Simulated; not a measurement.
# The cost of calculations on C2HSi

C2HSi has 4 atoms, and is taken here with a charge of +1 and with spin multiplicity 3, which need not be its ground state. A run at the CCSD(T)/def2-QZVPP level (214 basis functions) finished in 2.2 min, on 4 threads of an Arm Neoverse N1. Every run below took under five minutes.

Neighbour distances: Si–C 1.84 to 1.88 Å, C–C 1.30 Å, C–H 1.08 Å. Single points, run with an electronic-structure code.

| Method | Basis | Energy (hartree) | Correlation energy (hartree) | Wall time | Hardware | Notes |
| --- | --- | --- | --- | --- | --- | --- |
| PBE | cc-pVDZ (51 functions) | −365.54873 | – | 3.0 s | 1 thread, Arm Neoverse V1 | unrestricted |
| r²SCAN | cc-pVDZ (51 functions) | −365.72118 | – | 3.7 s | 1 thread, Arm Neoverse V1 | unrestricted; also forces |
| HF | cc-pVDZ (51 functions) | −364.78337 | – | 1.2 s | 1 thread, Arm Neoverse V1 | unrestricted |
| B3LYP | cc-pVDZ (51 functions) | −365.80767 | – | 1.7 s | 1 thread, Arm Neoverse V1 | unrestricted |
| BHLYP | cc-pVDZ (51 functions) | −365.74307 | – | 2.3 s | 1 thread, Arm Neoverse V1 | unrestricted |
| r²SCANh | cc-pVDZ (51 functions) | −365.71424 | – | 3.7 s | 1 thread, Arm Neoverse V1 | unrestricted |
| B2PLYP | cc-pVDZ (51 functions) | −365.58893 | – | 5.5 s | 1 thread, Arm Neoverse V1 | 7 frozen orbitals; unrestricted |
| MP2 | 6-31G* (51 functions) | −365.04896 | −0.28644 | 1.8 s | 1 thread, Arm Neoverse V1 | 7 frozen orbitals; unrestricted; also forces |
| RPA@PBE | cc-pVDZ (51 functions) | −365.24995 | −0.49381 | 6.0 s | 1 thread, Arm Neoverse V1 | 7 frozen orbitals; unrestricted |
| MRCISD+Q(2,4) | STO-3G (20 functions) | −360.76074 | – | 1.1 s | 1 thread, Arm Neoverse V1 | restricted open-shell |
| BCCD | cc-pVDZ (51 functions) | −365.09382 | −0.31044 | 7.5 s | 1 thread, Arm Neoverse V1 | 7 frozen orbitals; unrestricted |
| CCSD(T) | cc-pVDZ (51 functions) | −365.11326 | −0.32989 | 11 s | 1 thread, Arm Neoverse V1 | 7 frozen orbitals; unrestricted; also forces |
| CCSD(T) | def2-TZVPP (118 functions) | −365.20343 | −0.38938 | 8.0 s | 1 × NVIDIA H100 + 2 threads, AMD EPYC 7R13 (Zen 3) | 7 frozen orbitals; unrestricted |
| CCSD(T) | def2-QZVPP (214 functions) | −365.23488 | −0.40929 | 2.2 min | 4 threads, Arm Neoverse N1 | 7 frozen orbitals; unrestricted |
| CCSDT(Q) | cc-pVDZ (51 functions) | −365.11625 | −0.33287 | 58 s | 1 thread, Arm Neoverse V1 | 7 frozen orbitals; unrestricted |

No ratio to PBE/cc-pVDZ is drawn for the higher levels, because of different hardware or settings or searches for a lower state. CCSDT(Q)/cc-pVDZ lies 2.99 millihartree below CCSD(T)/cc-pVDZ.

The CCSD(T)/def2-QZVPP run was launched with `dft run in.yaml --threads 4 --pin off --events-out ev --progress --plain --max-ram 9574MiB`.

Each time is the wall time of a single run on a shared host, where other jobs can slow it. Other jobs may have used the GPU too. The program was a development build of December 2026, and later builds may differ in speed. Unless noted, its times include a search for a lower state from other starts. The results hold for the settings shown, and need not be converged.
